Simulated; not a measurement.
# Timings for CH5BFN: BHLYP and CAM-B3LYP

CH5BFN has 9 atoms, and is taken here with a charge of +1 and with spin multiplicity 2. A run at the CAM-B3LYP-D4/pcseg-2 level (190 basis functions) finished in 7.0 s, on 2 threads of an Arm Neoverse V1. Every run below took under ten seconds.

Neighbour distances include: B–F 1.33 Å, C–N 1.45 Å, B–C 1.55 Å, N–H 1.01 Å. Single point with forces, run with an electronic-structure code. Settings: pcseg-2 (190 functions); unrestricted; density fitting. CAM-B3LYP-D4 took 7.0 s on 2 threads of an Arm Neoverse V1. Result: energy −220.25672 hartree.

Another geometry was used too. Neighbour distances include: B–F 1.33 Å, C–N 1.44 Å, B–C 1.48 Å, N–H 0.98 to 1.00 Å. The geometry need not be a minimum. Single point, computed with an electronic-structure code. Settings: def2-SVP (81 functions); restricted open-shell; density fitting. BHLYP took 1.6 s on 2 threads of an Arm Neoverse V1. Result: energy −219.97301 hartree.

The CAM-B3LYP-D4/pcseg-2 run was launched with `dft run in.yaml --threads 2 --pin off --events-out ev --progress --plain --max-ram 4352MiB`.

Each time is the wall time of a single run on a shared host, where other jobs can slow it. The program was a development build of December 2026, and later builds may differ in speed. Unless noted, its times include a search for a lower state from other starts. The results hold for the settings shown, and need not be converged.
